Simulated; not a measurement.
# How long does PBE0 take for C10H15F3Hf?

C10H15F3Hf has 29 atoms, and is taken here with a charge of +1 and with spin multiplicity 2. A run at the PBE0-D4/def2-SVP level (289 basis functions) took 3.2 min, on 4 threads of an Arm Neoverse V1.

Neighbour distances: Hf–F 1.93 to 1.94 Å, Hf–C 2.49 to 2.50 Å, C–C 1.43 to 1.50 Å, C–H 1.10 Å. Single points, computed with an electronic-structure code. Settings: def2-SVP (289 functions); unrestricted; no search from other starts; core potential. Hardware for each run: 4 threads of an Arm Neoverse V1.

| Method | Energy (hartree) | Wall time | Notes |
| --- | --- | --- | --- |
| PBE-D4 | −736.39429 | 48 s | started from an earlier run |
| PBE0-D4 | −736.40802 | 3.2 min |  |

No cost ratio is given, since the runs differ in settings.

The PBE0-D4 run was launched with `dft run in.yaml --threads 4 --pin off --events-out ev --progress --plain --max-ram 6963MiB`.

Times are wall-clock times, each measured once on a shared host, where other jobs can slow it. The times of the program are those of a development build of December 2026. The results hold for the settings shown, and need not be converged.
